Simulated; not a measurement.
# Cs4Pb4Br9Cl3: results and run times by method

The system is a periodic cell of composition Cs4Pb4Br9Cl3. A run at the r²SCAN level (40 atoms, 1×1×1 shifted k mesh) finished in 2.6 min, on 2 threads of an AMD EPYC 7R13 (Zen 3).

Starting cell: 40 atoms, space group P1, edges of 11.631 Å, angles of 90°, 39.34 Å³ per atom. Relaxation of the atoms and part of the cell, run with an electronic-structure code. Further output: populations. Settings: plane waves to 420 eV with PAW; a 1×1×1 shifted k mesh; no spin polarisation; symmetry off. PBEsol took 42 s on one NVIDIA H100 GPU and 2 threads of an AMD EPYC 7R13 (Zen 3). Result: relaxed volume 39.06 Å³/atom, gap 3.06 eV.

Another cell: 40 atoms, space group P1, edges of 11.604 Å, angles of 90°, 39.06 Å³ per atom. Single point with forces, populations and analysis of states, computed with an electronic-structure code. Settings: plane waves to 500 eV with PAW; a 1×1×1 shifted k mesh; no spin polarisation; symmetry off. r²SCAN took 2.6 min on 2 threads of an AMD EPYC 7R13 (Zen 3). Result: gap 3.47 eV, largest force 0.031 eV/Å.

The r²SCAN run was launched with `dft run in.yaml --threads 2 --pin off --max-ram 30400MiB --runs-dir r --events-out ev --progress --plain`.

Times are wall-clock times, each measured once on a host shared with other jobs, which makes it rough. Other jobs may have used the GPU too. The program was a development build of December 2026, and later builds may differ in speed. Gaps are read on the k mesh, which can miss the band edges. The results hold for the settings shown, and need not be converged.
